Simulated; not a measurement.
# What HF and r²SCAN cost for CH4FISi

CH4FISi (SMILES FC=[SiH2].I) has 8 atoms, and is taken here as neutral and with spin multiplicity 1. A run at the r²SCAN-D4/def2-SVP level (92 basis functions) finished in 2.7 s, on 1 thread of an Arm Neoverse V2. Every run below took under ten seconds.

Neighbour distances include: Si–C 1.76 Å, C–F 1.38 Å, I–H 1.57 Å, Si–H 1.45 Å. No bond of normal length joins CH3FSi and HI, which come within 2.15 Å. Single points, run with an electronic-structure code. Hardware for each run: 1 thread of an Arm Neoverse V2.

| Method | Basis | Energy (hartree) | Wall time | Notes |
| --- | --- | --- | --- | --- |
| r²SCAN-D4 | def2-SVP (92 functions) | −727.27781 | 2.7 s | no search from other starts; core potential |
| HF | STO-3G (50 functions) | −7273.92240 | 0.48 s |  |

No cost ratio is given, since the runs differ in settings.

The r²SCAN-D4/def2-SVP run was launched with `dft run input.yaml --threads 1 --pin off --max-ram 2610MiB --events-out events.jsonl --progress --plain --runs-dir runs`.

Times are wall-clock times, each measured once on a host shared with other jobs, which makes it rough. The program was a development build of December 2026, and later builds may differ in speed. Unless noted, its times include a search for a lower state from other starts. Results belong to these settings; their convergence is not shown here.
